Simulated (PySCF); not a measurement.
# Timings for C5H12Si: M06-2X and ωB97X

C5H12Si (SMILES C[Si]1(C)CCC1) has 18 atoms, and is taken here as neutral and with spin multiplicity 1. A run at the ωB97X-D3(BJ)/ma-def2-TZVP level (288 basis functions) finished in 25 s in PySCF, on 1 thread of an Arm Neoverse V2. Every run below took under a minute.

Neighbour distances: Si–C 1.88 to 1.90 Å, C–C 1.55 Å, C–H 1.10 Å. Single points, run with PySCF 2.14.0 (with in-house routines). Settings: density fitting.

| Method | Basis | Energy (hartree) | HOMO–LUMO gap (eV) | Dipole (D) | Wall time | Hardware |
| --- | --- | --- | --- | --- | --- | --- |
| M06-2X | def2-TZVP (264 functions) | −487.21652 | 10.02 | 0.53 | 45 s | 1 thread, Arm Neoverse V1 |
| ωB97X-D3(BJ) | ma-def2-TZVP (288 functions) | −487.49512 | 10.79 | 0.54 | 25 s | 1 thread, Arm Neoverse V2 |

No cost ratio is given, since the runs differ in hardware and settings.

Each time is the wall time of a single run on a host shared with other jobs, which makes it rough. The results hold for the settings shown, and need not be converged.
